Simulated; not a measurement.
How long does CCSD(T) take for SnSe2?

SnSe2 has 3 atoms, and is taken here as neutral and with spin multiplicity 1. A run at the CCSD(T)/def2-TZVPP level (146 basis functions) took 14 s, on 4 threads of an Arm Neoverse V1, building on an earlier run.

Neighbour distances: Sn–Se 2.56 Å, Se–Se 2.46 Å. Single points, computed with an electronic-structure code. Settings: no search from other starts; core potential; started from an earlier run. Hardware for each run: 4 threads of an Arm Neoverse V1.

Method     Basis                       Energy (hartree)  Correlation energy (hartree)  HOMO–LUMO gap (eV)  Dipole (D)  Wall time  Notes
PBE-D4     def2-TZVP (146 functions)   −5016.78775       –                             1.33                –           1.4 s
revPBE-D4  def2-TZVP (146 functions)   −5017.16031       –                             1.37                –           1.4 s
r²SCAN-D4  def2-TZVP (146 functions)   −5017.55410       –                             1.60                3.22        3.8 s      also forces
HF         def2-TZVP (146 functions)   −5013.11793       –                             7.85                –           2.1 s
B3LYP-D4   def2-TZVP (146 functions)   −5017.64461       –                             2.54                –           2.4 s
PBE0-D4    def2-TZVP (146 functions)   −5016.93853       –                             2.97                –           2.4 s
PBE-QIDH   def2-TZVP (146 functions)   −5016.09557       –                             –                   –           4.0 s      22 frozen orbitals
MP2        def2-TZVP (146 functions)   −5013.95064       −0.83267                      –                   –           2.2 s      22 frozen orbitals
RPA@PBE    def2-TZVP (146 functions)   −5014.24901       −1.18628                      –                   –           3.3 s      22 frozen orbitals
CCSD(T)    def2-TZVPP (146 functions)  −5013.97588       −0.85791                      –                   –           14 s       22 frozen orbitals

No ratio to PBE-D4/def2-TZVP is drawn for the higher levels, because of different settings or a start from an earlier run.

The CCSD(T)/def2-TZVPP run was launched with:
    dft run in.yaml --threads 4 --pin off --events-out ev --progress --plain --max-ram 3916MiB

Each time is the wall time of a single run on a shared host, where other jobs can slow it. The program was a development build of December 2026, and later builds may differ in speed. The results hold for the settings shown, and need not be converged.
